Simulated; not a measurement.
InNH4S at 6 levels of theory: results, times and hardware

InNH4S has 7 atoms, and is taken here as neutral and with spin multiplicity 1. A run at the CCSD(T)/def2-TZVPP level (179 basis functions) finished in 48 s, on 2 threads of an Arm Neoverse V2. Every run below took under a minute.

Neighbour distances: In–S 2.53 Å, In–N 2.63 Å, S–H 1.34 Å, N–H 1.01 Å. Single points, run with an electronic-structure code. Settings: def2-TZVPP (179 functions); core potential. Hardware for each run: 2 threads of an Arm Neoverse V2.

Method     Energy (hartree)  Correlation energy (hartree)  HOMO–LUMO gap (eV)  Wall time  Notes
PBE-D4     −645.36002        –                             –                   1.6 s
r²SCAN-D4  −645.60478        –                             –                   3.4 s
B3LYP-D4   −645.69650        –                             –                   2.3 s
PBE0-D4    −645.39164        –                             4.61                2.4 s
ωB97M-V    −645.48649        –                             –                   7.0 s
CCSD(T)    −644.36226        −0.73702                      –                   48 s       10 frozen orbitals

With matching settings and hardware, r²SCAN-D4 took about 2.2 times as long as PBE-D4, ωB97M-V about 4.5 times and CCSD(T) about 31 times.

The CCSD(T) run was launched with:
    dft run in.yaml --threads 2 --pin off --events-out ev --progress --plain --max-ram 4352MiB

Times are wall-clock times, each measured once on a host shared with other jobs, which makes it rough. The program was a development build of December 2026, and later builds may differ in speed. Unless noted, its times include a search for a lower state from other starts. The results hold for the settings shown, and need not be converged.
